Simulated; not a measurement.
# The cost of calculations on CH4BCl3Si

CH4BCl3Si has 10 atoms, and is taken here with a charge of +1 and with spin multiplicity 2. A run at the HSE06/6-31G level (78 basis functions) finished in 15 s, on 4 threads of an AMD EPYC 7B13 (Zen 3).

Neighbour distances include: C–Cl 1.79 Å, B–Cl 1.74 Å, Si–C 1.89 Å, B–Si 2.02 Å. Single points with forces, run with an electronic-structure code. Settings: unrestricted. Each one ran with 4 threads of an AMD EPYC 7B13 (Zen 3).
- HSE06 (6-31G, 78 functions): 15 s; energy −1734.28593 hartree
- LC-ωPBE (6-31++G**, 148 functions): 20 s; energy −1734.55319 hartree

No cost ratio is given, since the runs differ in settings.

The HSE06/6-31G run was launched with `dft run in.yaml --threads 4 --pin off --events-out ev --progress --plain --max-ram 10444MiB`.

Each time is the wall time of a single run on a host shared with other jobs, which makes it rough. The times of the program are those of a development build of December 2026. Unless noted, its times include a search for a lower state from other starts. The results hold for the settings shown, and need not be converged.
